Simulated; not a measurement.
# La2H6O6: results and run times by method

La2H6O6 has 14 atoms, and is taken here as neutral and with spin multiplicity 1. A run at the CCSD(T)/def2-SVP level (178 basis functions) finished in 4.6 min, on 4 threads of an Arm Neoverse V1, building on an earlier run.

Neighbour distances include: La–La 4.39 Å, La–O 2.16 to 2.79 Å, O–O 1.48 Å, La–H 2.17 to 2.73 Å. Single points, computed with an electronic-structure code. Settings: no search from other starts; core potential; started from an earlier run. Each one ran with 4 threads of an Arm Neoverse V1.
- PBE-D4 (def2-TZVP, 302 functions; also forces): 7.5 s; energy −517.99596 hartree, HOMO–LUMO gap 2.24 eV, dipole 6.85 D
- B97M-V (def2-TZVP, 302 functions): 30 s; energy −518.29602 hartree, HOMO–LUMO gap 2.93 eV
- r²SCAN-D4 (def2-TZVP, 302 functions): 15 s; energy −518.22811 hartree, HOMO–LUMO gap 2.80 eV
- BHLYP-D4 (def2-TZVP, 302 functions): 11 s; energy −518.01722 hartree, HOMO–LUMO gap 6.38 eV
- PBE0-D4 (def2-TZVP, 302 functions): 12 s; energy −517.92183 hartree, HOMO–LUMO gap 4.54 eV
- CCSD(T) (def2-SVP, 178 functions; 6 frozen orbitals): 4.6 min; energy −516.26581 hartree, correlation energy −1.59205 hartree

No ratio to PBE-D4/def2-TZVP is drawn for the higher levels, since the runs differ in settings.

The CCSD(T)/def2-SVP run was launched with `dft run in.yaml --threads 4 --pin off --events-out ev --progress --plain --max-ram 4787MiB`.

Each time is the wall time of a single run on a shared host, where other jobs can slow it. The program was a development build of December 2026, and later builds may differ in speed. The results hold for the settings shown, and need not be converged.
